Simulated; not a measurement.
# How long does r²SCAN take for TiNi2Ga?

The system is a crystal of composition TiNi2Ga. A relaxation of cell and atoms at the r²SCAN level (4 atoms, 14×14×14 k mesh) took 1.7 min, on 1 thread of an Arm Neoverse V2. Every run below took under five minutes.

Starting cell: 4 atoms, space group Fm-3m, edges of 4.167 Å, angles of 60°, 12.79 Å³ per atom. Relaxations of cell and atoms, computed with an electronic-structure code. Settings: a 14×14×14 k mesh; no spin polarisation.
- PBE (plane waves to 420 eV with PAW): 38 s on 1 thread of an Arm Neoverse V1; relaxed volume 12.80 Å³/atom, no gap
- r²SCAN (plane waves to 500 eV with PAW): 1.7 min on 1 thread of an Arm Neoverse V2; relaxed volume 12.40 Å³/atom, no gap

No ratio is drawn from the two times, since the runs differ in hardware and settings.

The r²SCAN run was launched with `dft run input.yaml --threads 1 --pin off --max-ram 2560MiB --backend cpu --events-out ev --progress --plain --runs-dir out`.

Each time is the wall time of a single run on a shared host, where other jobs can slow it. The program was a development build of December 2026, and later builds may differ in speed. The results hold for the settings shown, and need not be converged.
